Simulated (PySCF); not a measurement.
# C9H9 at 2 levels of theory: results, times and hardware

C9H9 (SMILES C=C([CH2-])c1ccccc1) has 18 atoms, and is taken here with a charge of −1 and with spin multiplicity 1. A TDDFT calculation at the CAM-B3LYP/def2-SVPD level (252 basis functions) took 59 s in PySCF, on 1 thread of an AMD EPYC 7R43 (Zen 3).

Neighbour distances: C–C 1.39 to 1.50 Å, C–H 1.09 to 1.10 Å. TDDFT calculation with polarisability, run with PySCF 2.14.0 (with in-house routines). Settings: def2-SVPD (252 functions); density fitting. CAM-B3LYP (6 singlets) took 59 s on 1 thread of an AMD EPYC 7R43 (Zen 3). Result: lowest singlet excitation 2.24 eV, HOMO–LUMO gap 4.68 eV.

The geometry is the same as above. Single point, run with PySCF 2.14.0 (with in-house routines). Settings: ma-def2-SVP (207 functions); density fitting; continuum solvent, water. ωB97X-D3(BJ) took 21 s on 1 thread of an AMD EPYC 7R43 (Zen 3). Result: energy −348.36008 hartree, HOMO–LUMO gap 7.30 eV.

Each time is the wall time of a single run on a shared host, where other jobs can slow it. The results hold for the settings shown, and need not be converged.
